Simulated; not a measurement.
# How long does CCSD(T) take for Hg2Te2?

Hg2Te2 has 4 atoms, and is taken here as neutral and with spin multiplicity 1. A run at the CCSD(T)/def2-SVP level (116 basis functions) took 38 s, on 4 threads of an Arm Neoverse V1, building on an earlier run. Every run below took under a minute.

Neighbour distances: Hg–Hg 2.98 Å, Hg–Te 2.79 Å. Single points, computed with an electronic-structure code. Settings: no search from other starts; core potential; started from an earlier run. Each one ran with 4 threads of an Arm Neoverse V1.

| Method | Basis | Energy (hartree) | Correlation energy (hartree) | HOMO–LUMO gap (eV) | Wall time | Notes |
| --- | --- | --- | --- | --- | --- | --- |
| PBE-D4 | def2-TZVP (186 functions) | −843.18222 | – | 0.95 | 2.7 s |  |
| r²SCAN-D4 | def2-TZVP (186 functions) | −843.45651 | – | 1.20 | 6.0 s |  |
| BHLYP-D4 | def2-TZVP (186 functions) | −842.74188 | – | 3.91 | 6.0 s |  |
| PBE0-D4 | def2-TZVP (186 functions) | −843.13130 | – | 2.48 | 5.5 s |  |
| MP2 | def2-TZVP (186 functions) | −840.93066 | −1.81563 | – | 4.5 s | 8 frozen orbitals |
| RPA@PBE | def2-TZVP (186 functions) | −841.31452 | −2.27929 | – | 8.0 s | 8 frozen orbitals |
| CCSD(T) | def2-SVP (116 functions) | −840.04005 | −0.97008 | – | 38 s | 8 frozen orbitals |

No ratio to PBE-D4/def2-TZVP is drawn for the higher levels, because of different settings or a start from an earlier run.

The CCSD(T)/def2-SVP run was launched with `dft run in.yaml --threads 4 --pin off --events-out ev --progress --plain --max-ram 4787MiB`.

Times are wall-clock times, each measured once on a shared host, where other jobs can slow it. The times of the program are those of a development build of December 2026. The results hold for the settings shown, and need not be converged.
